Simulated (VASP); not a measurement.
# GaAs (F-43m) in VASP: further runs

The runs below take GaAs through optimise, phonons, elastic constants, with PBE, PBEsol.

All numbers are computed with VASP 6.6.1; they aren't measurements. Logs are shortened: lines on timing, memory, paths and dates and some standing lists are left out, and cuts for length are marked.

## (1) The structure

Symmetry: F-43m, No. 216, cubic system. The conventional cell has a = 5.654 Å, b = 5.654 Å, c = 5.654 Å, α = 90.00°, β = 90.00°, γ = 90.00°. As (site symmetry -43m) has 4 Ga at 2.45 Å as nearest neighbours. Ga (site symmetry -43m) has 4 As at 2.45 Å as nearest neighbours.

## (2) Optimise, PBE

INCAR.step1 reads:

```
SYSTEM = GaAs
PREC     = Accurate       ! precision mode
ENCUT    = 430            ! plane-wave cutoff, eV
EDIFF    = 1E-7           ! SCF threshold, eV
ISMEAR   = 0              ! smearing method
SIGMA    = 0.05           ! smearing width, eV
ALGO     = Normal         ! electronic algorithm
LREAL    = .FALSE.        ! projectors in reciprocal space
LASPH    = .TRUE.         ! aspherical terms in the spheres
NELM     = 100            ! most SCF steps
LWAVE    = .FALSE.        ! write WAVECAR
LCHARG   = .FALSE.        ! write CHGCAR
IBRION   = 2              ! ionic algorithm
NSW      = 30             ! ionic steps
ISIF     = 3              ! what is computed and relaxed
EDIFFG   = -0.005         ! ionic threshold
KPAR     = 4
```

KPOINTS.step1 reads:

```
k-points
0
Gamma
  7 7 7
```

POSCAR.step1 reads:

```
GaAs
1.0
    0.0000000000      2.8268500000      2.8268500000
    2.8268500000      0.0000000000      2.8268500000
    2.8268500000      2.8268500000      0.0000000000
As Ga
1 1
Direct
    0.2500000000      0.2500000000      0.2500000000
    0.0000000000      0.0000000000      0.0000000000
```

INCAR.step2 reads:

```
SYSTEM = GaAs
PREC     = Accurate       ! precision mode
ENCUT    = 230            ! plane-wave cutoff, eV
EDIFF    = 1E-6           ! SCF threshold, eV
ISMEAR   = 0              ! smearing method
SIGMA    = 0.05           ! smearing width, eV
ALGO     = Normal         ! electronic algorithm
LREAL    = .FALSE.        ! projectors in reciprocal space
LASPH    = .TRUE.         ! aspherical terms in the spheres
NELM     = 100            ! most SCF steps
LWAVE    = .FALSE.        ! write WAVECAR
LCHARG   = .FALSE.        ! write CHGCAR
KPAR     = 4
```

KPOINTS.step2 reads:

```
Automatic mesh
0
Gamma
  4 4 4
  0 0 0
```

POSCAR.step2 reads:

```
GaAs
1.0
    0.0000000000      2.8724089551      2.8724089551
    2.8724089551      0.0000000000      2.8724089551
    2.8724089551      2.8724089551      0.0000000000
As Ga
1 1
Direct
    0.2500000000      0.2500000000      0.2500000000
    0.0000000000      0.0000000000      0.0000000000
```

POSCAR.step3 reads:

```
GaAs
1.0
    0.0000000000      2.8819519120      2.8819519120
    2.8819519120      0.0000000000      2.8819519120
    2.8819519120      2.8819519120      0.0000000000
As Ga
1 1
Direct
    0.2500000000      0.2500000000      0.2500000000
    0.0000000000      0.0000000000      0.0000000000
```

POSCAR.step4 reads:

```
GaAs
1.0
    0.0000000000      2.8628021644      2.8628021644
    2.8628021644      0.0000000000      2.8628021644
    2.8628021644      2.8628021644      0.0000000000
As Ga
1 1
Direct
    0.2500000000      0.2500000000      0.2500000000
    0.0000000000      0.0000000000      0.0000000000
```

POSCAR.step5 reads:

```
GaAs
1.0
    0.0000000000      2.8652279327      2.8867709998
    2.8652279327      0.0000000000      2.8867709998
    2.8652279327      2.8652279327      0.0000000000
As Ga
1 1
Direct
    0.2500000000      0.2500000000      0.2500000000
    0.0000000000      0.0000000000      0.0000000000
```

POSCAR.step6 reads:

```
GaAs
1.0
    0.0000000000      2.8795899774      2.8580469103
    2.8795899774      0.0000000000      2.8580469103
    2.8795899774      2.8795899774      0.0000000000
As Ga
1 1
Direct
    0.2500000000      0.2500000000      0.2500000000
    0.0000000000      0.0000000000      0.0000000000
```

POSCAR.step7 reads:

```
GaAs
1.0
    0.0143620448      2.8795899774      2.8795899774
    2.8795899774      0.0143620448      2.8795899774
    2.8795899774      2.8795899774      0.0143620448
As Ga
1 1
Direct
    0.2500000000      0.2500000000      0.2500000000
    0.0000000000      0.0000000000      0.0000000000
```

POSCAR.step8 reads:

```
GaAs
1.0
   -0.0143620448      2.8652279327      2.8652279327
    2.8652279327     -0.0143620448      2.8652279327
    2.8652279327      2.8652279327     -0.0143620448
As Ga
1 1
Direct
    0.2500000000      0.2500000000      0.2500000000
    0.0000000000      0.0000000000      0.0000000000
```

INCAR reads:

```
SYSTEM = GaAs
PREC     = Accurate       ! precision mode
ENCUT    = 230            ! plane-wave cutoff, eV
EDIFF    = 1E-6           ! SCF threshold, eV
ISMEAR   = 0              ! smearing method
SIGMA    = 0.05           ! smearing width, eV
ALGO     = Normal         ! electronic algorithm
LREAL    = .FALSE.        ! projectors in reciprocal space
LASPH    = .TRUE.         ! aspherical terms in the spheres
NELM     = 100            ! most SCF steps
LWAVE    = .FALSE.        ! write WAVECAR
LCHARG   = .FALSE.        ! write CHGCAR
KPAR     = 4            
IBRION   = 2              ! ionic algorithm
NSW      = 15             ! ionic steps
EDIFFG   = -0.005         ! ionic threshold
```

Potentials or basis: VASP PAW PBE potentials, release 64 (As, Ga_d).

Run with:

```sh
$ cat potpaw_PBE.64/As/POTCAR potpaw_PBE.64/Ga_d/POTCAR > POTCAR
$ cp INCAR.step1 INCAR
$ cp KPOINTS.step1 KPOINTS
$ cp POSCAR.step1 POSCAR
$ mpirun -np 4 vasp_std > vasp.out
$ rm WAVECAR CHG
$ cp INCAR.step2 INCAR
$ cp KPOINTS.step2 KPOINTS
$ cp POSCAR.step2 POSCAR
$ mpirun -np 4 vasp_std > vasp.out
$ rm WAVECAR CHG
$ cp POSCAR.step3 POSCAR
$ mpirun -np 4 vasp_std > vasp.out
$ rm WAVECAR CHG
$ cp POSCAR.step4 POSCAR
$ mpirun -np 4 vasp_std > vasp.out
$ rm WAVECAR CHG
$ cp POSCAR.step5 POSCAR
$ mpirun -np 4 vasp_std > vasp.out
$ rm WAVECAR CHG
$ cp POSCAR.step6 POSCAR
$ mpirun -np 4 vasp_std > vasp.out
$ rm WAVECAR CHG
$ cp INCAR.step7 INCAR
$ cp POSCAR.step7 POSCAR
$ mpirun -np 4 vasp_std > vasp.out
$ rm WAVECAR CHG
$ cp POSCAR.step8 POSCAR
$ mpirun -np 4 vasp_std > vasp.out
```

Wall time 5.8 min (4 MPI ranks of Intel Xeon 6975P-C (Granite Rapids), shared host).

The run converged, but a check on its numbers failed (symmetry, net force, bounds or a known fault of this set-up), so they aren't taken as properties of the crystal.

Caveat: the cutoff lies under the usual one of these potentials, so the numbers hold a large basis-set error; least setting not reached in the range.

## (3) Phonons, PBEsol

INCAR reads:

```
PREC     = Accurate       # precision mode
ENCUT    = 520            # plane-wave cutoff, eV
EDIFF    = 1E-8           # SCF threshold, eV
ISMEAR   = -1             # smearing method
SIGMA    = 0.05           # smearing width, eV
LREAL    = F              # projectors in reciprocal space
LASPH    = T              # aspherical terms in the spheres
NELM     = 100            # most SCF steps
ALGO     = Normal         # electronic algorithm
ISIF     = 2              # what is computed and relaxed
LWAVE    = F              # write WAVECAR
LCHARG   = F              # write CHGCAR
GGA      = PS             # functional
NBANDS   = 16             # bands
IBRION   = 8              # ionic algorithm
NSW      = 1              # ionic steps
```

KPOINTS reads:

```
Automatic mesh
0
Gamma
  6 6 6
```

POSCAR reads:

```
GaAs
1.0
    0.0000000000      2.8268500000      2.8268500000
    2.8268500000      0.0000000000      2.8268500000
    2.8268500000      2.8268500000      0.0000000000
As Ga
1 1
Direct
    0.7500000000      0.7500000000      0.7500000000
    0.0000000000      0.0000000000      0.0000000000
```

Potentials or basis: VASP PAW PBE potentials, release 64 (As, Ga_d).

Run with:

```sh
$ cat potpaw_PBE.64/As/POTCAR potpaw_PBE.64/Ga_d/POTCAR > POTCAR
$ mpirun -np 1 vasp_std > vasp.out
```

OUTCAR:

```text
PREC = Accurate
   ENCUT = 520
   EDIFF = 1E-8
   ISMEAR = -1
   LREAL = F
   LASPH = T
   NELM = 100
   ISIF = 2
   GGA = PS
   IBRION = 8
   NSW = 1

 ion  position               nearest neighbor table
   1  0.750  0.750  0.750-   2 2.45   2 2.45   2 2.45   2 2.45
   2  0.000  0.000  0.000-   1 2.45   1 2.45   1 2.45   1 2.45

  LATTYP: Found a face centered cubic cell.
 ALAT       =     5.6537000000

  Lattice vectors:

[... 550 lines left out ...]
               1X          1Y          1Z          2X          2Y          2Z
  1X    -9.298026    0.000000    0.000000    9.298026    0.000000    0.000000
  1Y     0.000000   -9.298026    0.000000    0.000000    9.298026    0.000000
  1Z     0.000000    0.000000   -9.298026    0.000000    0.000000    9.298026
  2X     9.253177    0.000000    0.000000   -9.253177    0.000000    0.000000
  2Y     0.000000    9.253177    0.000000    0.000000   -9.253177    0.000000
  2Z     0.000000    0.000000    9.253177    0.000000    0.000000   -9.253177

 Eigenvectors and eigenvalues of the dynamical matrix
 ----------------------------------------------------

   1 f  =    7.922499 THz    49.778532 2PiTHz  264.266133 cm-1    32.764810 meV
             X         Y         Z           dx          dy          dz
      4.240275  4.240275  4.240275     0.027823    0.694595    0.000000
      0.000000  0.000000  0.000000    -0.028772   -0.718287    0.000000
[... 21 lines left out ...]
   6 f/i=    0.009571 THz     0.060139 2PiTHz    0.319266 cm-1     0.039584 meV
             X         Y         Z           dx          dy          dz
      4.240275  4.240275  4.240275     0.000000    0.000000    0.718863
      0.000000  0.000000  0.000000     0.000000    0.000000    0.695152

--------------------------------------------------------------------------------------------------------

 ELASTIC MODULI CONTR FROM IONIC RELAXATION (kBar)
 Direction    XX          YY          ZZ          XY          YZ          ZX
 --------------------------------------------------------------------------------
 XX          -0.0000     -0.0000      0.0000      0.0000     -0.0000      0.0000
 YY          -0.0000     -0.0000     -0.0000      0.0000      0.0000      0.0000
 ZZ           0.0000     -0.0000     -0.0000     -0.0000      0.0000      0.0000
 XY           0.0000      0.0000     -0.0000   -183.0580      0.0000     -0.0000
 YZ          -0.0000      0.0000      0.0000      0.0000   -183.0580     -0.0000
 ZX           0.0000      0.0000      0.0000     -0.0000     -0.0000   -183.0580
 --------------------------------------------------------------------------------
```

OSZICAR:

```text
N       E                     dE             d eps       ncg     rms          rms(c)
DAV:   1     0.860400319769E+02    0.86040E+02   -0.89976E+03   512   0.152E+03
DAV:   2    -0.230456452422E+01   -0.88345E+02   -0.84572E+02   576   0.315E+02
DAV:   3    -0.916475818368E+01   -0.68602E+01   -0.68376E+01   608   0.681E+01
DAV:   4    -0.926960083990E+01   -0.10484E+00   -0.10482E+00   608   0.942E+00
DAV:   5    -0.927095650258E+01   -0.13557E-02   -0.13556E-02   664   0.991E-01    0.295E+00
[... 42 lines left out ...]
RMM:  12    -0.163548359928E+00    0.47237E-07   -0.73995E-07  3055   0.107E-04    0.407E-06
RMM:  13    -0.163548372899E+00   -0.12971E-07   -0.45714E-07  3099   0.581E-05    0.157E-06
RMM:  14    -0.163548365258E+00    0.76409E-08   -0.24412E-07  3194   0.330E-05    0.739E-07
RMM:  15    -0.163548358872E+00    0.63860E-08   -0.14035E-07  3035   0.210E-05    0.198E-07
RMM:  16    -0.163548352937E+00    0.59351E-08   -0.67157E-08  2439   0.157E-05    0.683E-08
 Linear response finished
```

stdout:

```text
POSCAR found type information on POSCAR AsGa
 POSCAR found :  2 types and       2 ions
 scaLAPACK will be used
 -----------------------------------------------------------------------------
|                                                                             |
|                                                                             |
|     You enforced a specific xc type in the INCAR file but a different       |
|     I HOPE YOU KNOW WHAT YOU ARE DOING!                                     |
|                                                                             |
 -----------------------------------------------------------------------------

 LDA part: xc-table for (Slater+PW92), standard interpolation
 POSCAR, INCAR and KPOINTS ok, starting setup
 FFT: planning ... GRIDC
 FFT: planning ... GRID_SOFT
 FFT: planning ... GRID
 WAVECAR not read
 entering main loop
 Linear response reoptimize wavefunctions to high precision
 Linear response DOF=           2
 Linear response progress:
 first order change of Fermi-energy   0.42179E-03
 force on displaced ion       1 direction 1 :  -9.298  -0.000  -0.000
 Linear response progress:
 first order change of Fermi-energy  -0.13273E-05
 force on displaced ion       2 direction 1 :  -9.253  -0.000  -0.000
 Linear response finished
```

Run time: 2.7 min. Hardware: 1 thread of AMD EPYC 9R45 (Zen 5), shared host; peak memory 0.21 GiB.

Results:

```yaml
Highest_phonon_frequency_at_Γ_LO-TO_splitting_left_out: 264 cm⁻¹
```

Phonon frequencies in cm⁻¹ (negative: imaginary):
```tsv
q point	frequencies
(0.000, 0.000, 0.000)	0 0 0 264 264 264
```

Caveat: the PAW data sets were made with another functional, which shifts forces and pressure a little.

## (4) Elastic constants, PBE

INCAR reads:

```
SYSTEM = GaAs
  PREC = Accurate
  ENCUT = 600
  EDIFF = 1E-8
  ISMEAR = -1
  SIGMA = 0.05
  LREAL = .FALSE.
  LASPH = .TRUE.
  NELM = 60
  ALGO = Normal
  ISIF = 3
  LWAVE = .FALSE.
  LCHARG = .TRUE.
  GGA = PE
  IBRION = 6
  NFREE = 2
  POTIM = 0.015
  NSW = 1
```

KPOINTS reads:

```
regular mesh
0
G
  6 6 6
  0 0 0
```

POSCAR is that of step 3.

Run with:

```sh
$ cat potpaw_PBE.64/As/POTCAR potpaw_PBE.64/Ga_d/POTCAR > POTCAR
$ mpirun -np 1 vasp_std > vasp.out
```

It took 6.3 min on 1 thread of AMD EPYC 9R45 (Zen 5), shared host; peak memory 0.2 GiB.

It converged, with:

- Elastic constants C11, C12, C44: 116, 57, 55 GPa
- Voigt bulk modulus: 77 GPa
- Highest phonon frequency at Γ, LO-TO splitting left out: 269 cm⁻¹

Phonon frequencies in cm⁻¹ (negative: imaginary):
```csv
q point,frequencies
"(0.000, 0.000, 0.000)",0 0 0 269 269 269
```

Elastic tensor in Voigt notation (GPa, in the Cartesian axes of the cell as first typed):
```
116  57  57   0   0   0
 57 116  57   0   0   0
 57  57 116   0   0   0
  0   0   0  55   0   0
  0   0   0   0  55   0
  0   0   0   0   0  55
```

Clamped-ion elastic tensor (GPa):
```
116  57  57   0   0   0
 57 116  57   0   0   0
 57  57 116   0   0   0
  0   0   0  78   0   0
  0   0   0   0  78   0
  0   0   0   0   0  78
```

Note on the elastic constants: the cell is under a pressure of 3.4 GPa, the mean of the first three numbers on OUTCAR's first "in kB" line. With IBRION = 6, VASP's tables follow a convention in which the nine constants of the upper-left block (C11, C12, …, C33) lack the cell's pressure, while stability, moduli and sound speeds follow from the slopes of stress against strain, which include it. So 3.4 GPa was added to those nine, and the others, such as C44, are unchanged. That makes C11 116 GPa in place of 113, and the Voigt bulk modulus 77 GPa in place of 73.

Caveat: the cell is under stress, which shifts elastic constants.

## (5) Phonons, PBE

INCAR reads:

```
SYSTEM = GaAs
PREC = Accurate
ENCUT = 520
EDIFF = 1E-8
ISMEAR = -1
SIGMA = 0.05
LREAL = .FALSE.
LASPH = .TRUE.
NELM = 80
ALGO = Normal
ISIF = 2
LWAVE = .FALSE.
LCHARG = .FALSE.
GGA = PE
NBANDS = 16
IBRION = 8
NSW = 1
```

KPOINTS reads:

```
Automatic mesh
0
G
  6 6 6
  0 0 0
```

POSCAR is that of step 4.

Potentials or basis: VASP PAW PBE potentials, release 64 (As, Ga_d).

Run with:

```sh
$ cat potpaw_PBE.64/As/POTCAR potpaw_PBE.64/Ga_d/POTCAR > POTCAR
$ mpirun -np 1 vasp_std > vasp.out
```

OUTCAR:

```text
SYSTEM = GaAs
   PREC = Accurate
   ENCUT = 520
   EDIFF = 1E-8
   ISMEAR = -1
   LREAL = .FALSE.
   LASPH = .TRUE.
   NELM = 80
   ISIF = 2
   GGA = PE
   IBRION = 8
   NSW = 1

 ion  position               nearest neighbor table
   1  0.750  0.750  0.750-   2 2.45   2 2.45   2 2.45   2 2.45
   2  0.000  0.000  0.000-   1 2.45   1 2.45   1 2.45   1 2.45

  LATTYP: Found a face centered cubic cell.
 ALAT       =     5.6537000000

  Lattice vectors:

[... 550 lines left out ...]
               1X          1Y          1Z          2X          2Y          2Z
  1X    -9.576455    0.000000    0.000000    9.576455    0.000000    0.000000
  1Y     0.000000   -9.576455    0.000000    0.000000    9.576455    0.000000
  1Z     0.000000    0.000000   -9.576455    0.000000    0.000000    9.576455
  2X     9.533205    0.000000    0.000000   -9.533205    0.000000    0.000000
  2Y     0.000000    9.533205    0.000000    0.000000   -9.533205    0.000000
  2Z     0.000000    0.000000    9.533205    0.000000    0.000000   -9.533205

 Eigenvectors and eigenvalues of the dynamical matrix
 ----------------------------------------------------

   1 f  =    8.040884 THz    50.522367 2PiTHz  268.215035 cm-1    33.254411 meV
             X         Y         Z           dx          dy          dz
      4.240275  4.240275  4.240275     0.000000    0.695096    0.000000
      0.000000  0.000000  0.000000     0.000000   -0.718917    0.000000
[... 21 lines left out ...]
   6 f/i=    0.009094 THz     0.057141 2PiTHz    0.303351 cm-1     0.037611 meV
             X         Y         Z           dx          dy          dz
      4.240275  4.240275  4.240275     0.000000    0.000000    0.718917
      0.000000  0.000000  0.000000     0.000000    0.000000    0.695096

--------------------------------------------------------------------------------------------------------

 ELASTIC MODULI CONTR FROM IONIC RELAXATION (kBar)
 Direction    XX          YY          ZZ          XY          YZ          ZX
 --------------------------------------------------------------------------------
 XX          -0.0000      0.0000     -0.0000      0.0000     -0.0000     -0.0000
 YY           0.0000     -0.0000      0.0000      0.0000      0.0000      0.0000
 ZZ          -0.0000      0.0000     -0.0000     -0.0000      0.0000     -0.0000
 XY           0.0000      0.0000     -0.0000   -209.8801     -0.0000     -0.0000
 YZ          -0.0000      0.0000      0.0000     -0.0000   -209.8801     -0.0000
 ZX          -0.0000      0.0000     -0.0000     -0.0000     -0.0000   -209.8801
 --------------------------------------------------------------------------------
```

It took 3 min on 1 thread of Intel Xeon Platinum 8259CL at 2.50GHz (Skylake/Cascade Lake), shared host; peak memory 0.24 GiB.

Results:

```yaml
Highest_phonon_frequency_at_Γ_LO-TO_splitting_left_out: 268 cm⁻¹
```

Phonon frequencies in cm⁻¹ (negative: imaginary):
| q point | frequencies |
| --- | --- |
| (0.000, 0.000, 0.000) | 0 0 0 268 268 268 |

Caveat: the atoms weren't relaxed first, which shifts response properties.
